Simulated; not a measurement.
The cost of calculations on SnSi2H6O2

SnSi2H6O2 (SMILES [SiH3][O][Sn][O][SiH3]) has 11 atoms, and is taken here as neutral and with spin multiplicity 1. A run at the CCSD(T)/def2-TZVPP level (280 basis functions) needed 11 s, on one NVIDIA H100 GPU and 2 threads of an AMD EPYC 7R13 (Zen 3). Every run below took under a minute.

Neighbour distances: Sn–O 1.97 Å, Si–O 1.63 Å, Si–H 1.49 Å. Single points, computed with an electronic-structure code. Settings: core potential. Each run used one NVIDIA H100 GPU and 2 threads of an AMD EPYC 7R13 (Zen 3).

Method     Basis                       Energy (hartree)  Correlation energy (hartree)  HOMO–LUMO gap (eV)  Dipole (D)  Wall time  Notes
BLYP-D4    def2-TZVPP (280 functions)  −947.51042        –                             3.63                –           4.1 s
revPBE-D4  def2-TZVPP (280 functions)  −947.46018        –                             3.71                –           3.8 s
B97M-V     def2-TZVPP (280 functions)  −947.37472        –                             4.10                –           5.5 s
r²SCAN-D4  def2-TZVPP (280 functions)  −947.52245        –                             4.10                2.36        6.0 s      also forces
HF         def2-TZVPP (280 functions)  −945.86311        –                             –                   –           12 s       scalar-relativistic
HSE06-D4   def2-TZVPP (280 functions)  −947.14333        –                             5.00                –           4.9 s
LC-ωPBE    def2-TZVPP (280 functions)  −947.32048        –                             10.38               –           8.0 s
PBE0-D4    def2-TZVPP (280 functions)  −947.16577        –                             5.77                –           8.0 s
B2PLYP     def2-TZVPP (280 functions)  −947.02592        –                             –                   –           6.5 s      16 frozen orbitals
MP2        def2-QZVPP (516 functions)  −946.01019        −1.30278                      –                   –           9.5 s      16 frozen orbitals
RPA@PBE    def2-TZVPP (280 functions)  −946.23281        −1.64226                      –                   –           10 s       16 frozen orbitals
CCSD(T)    def2-TZVPP (280 functions)  −945.77571        −1.09768                      –                   –           11 s       16 frozen orbitals

No ratio to BLYP-D4/def2-TZVPP is drawn for the higher levels, because of different settings or a GPU on a shared host.

The CCSD(T)/def2-TZVPP run was launched with:
    dft run in.yaml --threads 2 --pin off --events-out ev --progress --plain --max-ram 32768MiB --backend cuda --devices 0, --max-vram 18GiB

Times are wall-clock times, each measured once on a shared host, where other jobs can slow it. Other jobs may have used the GPU too. The program was a development build of December 2026, and later builds may differ in speed. Unless noted, its times include a search for a lower state from other starts. Results belong to these settings; their convergence is not shown here.
